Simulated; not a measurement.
How long does HSE06 take for B107GeN108?

The system is a supercell of composition B107GeN108 with a charge of +1 per cell. A run at the HSE06 level (216 atoms, 1×1×1 k mesh) finished in 2.0 min, on one NVIDIA H100 GPU and 4 threads of an AMD EPYC 7R13 (Zen 3).

Cell: 216 atoms, edges of 10.817 Å, angles of 90°, 5.86 Å³ per atom. Single points with forces, populations and analysis of states, run with an electronic-structure code. Settings: no spin polarisation. Hardware for each run: one NVIDIA H100 GPU and 4 threads of an AMD EPYC 7R13 (Zen 3).

Method  Basis        k mesh         Gap (eV)  Largest force (eV/Å)  Wall time  Notes
PBE     PAW, 420 eV  1×1×1 shifted  5.13      0.091                 17 s       symmetry off
PBEsol  PAW, 420 eV  1×1×1          4.22      0.027                 5.5 s
r²SCAN  PAW, 500 eV  1×1×1 shifted  5.68      0.343                 21 s       symmetry off
HSE06   PAW, 420 eV  1×1×1          5.72      0.291                 2.0 min

No ratio to PBE is drawn for r²SCAN or HSE06, since the runs differ in settings. The gap is 1.50 eV wider with HSE06 than with PBEsol.

The HSE06 run was launched with:
    dft run in.yaml --threads 4 --pin off --max-ram 42750MiB --runs-dir r --events-out ev --progress --plain --backend cuda --devices 0, --max-vram 37GiB

Times are wall-clock times, each measured once on a host shared with other jobs, which makes it rough. Other jobs may have used the GPU too. The program was a development build of December 2026, and later builds may differ in speed. Gaps lie between the cell's highest filled and lowest empty level on the k mesh. The results hold for the settings shown, and need not be converged.
